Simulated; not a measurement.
# How long does CCSDT(Q) take for GeSiH3?

GeSiH3 has 5 atoms, and is taken here with a charge of +1 and with spin multiplicity 1. A run at the CCSDT(Q)/cc-pVTZ level (119 basis functions) finished in 10 s, on one NVIDIA H100 GPU and 2 threads of an AMD EPYC 7R13 (Zen 3). Every run below took under five minutes.

Neighbour distances: Ge–Si 2.42 Å, Ge–H 1.54 to 1.55 Å. Single points, computed with an electronic-structure code.

| Method | Basis | Energy (hartree) | Correlation energy (hartree) | Wall time | Hardware | Notes |
| --- | --- | --- | --- | --- | --- | --- |
| PBE | cc-pVTZ (119 functions) | −2367.49457 | – | 9.5 s | 1 thread, AMD EPYC 7R13 (Zen 3) | unrestricted |
| r²SCAN | cc-pVTZ (119 functions) | −2367.91777 | – | 58 s | 1 thread, AMD EPYC 7R13 (Zen 3) | unrestricted; also forces |
| HF | cc-pVTZ (119 functions) | −2365.74791 | – | 14 s | 1 thread, AMD EPYC 7R13 (Zen 3) | unrestricted |
| B3LYP | cc-pVTZ (119 functions) | −2368.03563 | – | 9.0 s | 1 thread, AMD EPYC 7R13 (Zen 3) | unrestricted |
| BHLYP | cc-pVTZ (119 functions) | −2367.94646 | – | 11 s | 1 thread, AMD EPYC 7R13 (Zen 3) | unrestricted |
| PBE0 | cc-pVTZ (119 functions) | −2367.57424 | – | 11 s | 1 thread, AMD EPYC 7R13 (Zen 3) | unrestricted; also forces |
| B2PLYP | cc-pVTZ (119 functions) | −2367.42709 | – | 26 s | 1 thread, AMD EPYC 7R13 (Zen 3) | 19 frozen orbitals; unrestricted |
| RPA@PBE | cc-pVTZ (119 functions) | −2366.11146 | −0.41111 | 17 s | 1 thread, AMD EPYC 7R13 (Zen 3) | 19 frozen orbitals; unrestricted |
| CCSD(T) | cc-pVTZ (119 functions) | −2365.98087 | −0.23293 | 36 s | 1 × NVIDIA H100 + 2 threads, AMD EPYC 7R13 (Zen 3) | 19 frozen orbitals; unrestricted; also forces |
| CCSDT | def2-SVP (65 functions) | −2365.53803 | −0.20328 | 67 s | 1 thread, Intel Xeon Platinum 8259CL (Cascade Lake) | 19 frozen orbitals; also forces |
| CCSDT(Q) | cc-pVTZ (119 functions) | −2365.98274 | −0.23815 | 10 s | 1 × NVIDIA H100 + 2 threads, AMD EPYC 7R13 (Zen 3) | 19 frozen orbitals |

No ratio to PBE/cc-pVTZ is drawn for the higher levels, because of different hardware or settings or searches for a lower state. ⟨S²⟩ of the unrestricted determinant reaches 0.42, against 0.00 for a pure spin state. The T1 diagnostic reaches 0.096, so coupled cluster is less dependable here than usual.

The CCSDT(Q)/cc-pVTZ run was launched with `dft run in.yaml --threads 2 --pin off --events-out ev --progress --plain --max-ram 24576MiB --backend cuda --devices 0, --max-vram 18GiB`.

Each time is the wall time of a single run on a host shared with other jobs, which makes it rough. Other jobs may have used the GPU too. The times of the program are those of a development build of December 2026. Unless noted, its times include a search for a lower state from other starts. Results belong to these settings; their convergence is not shown here.
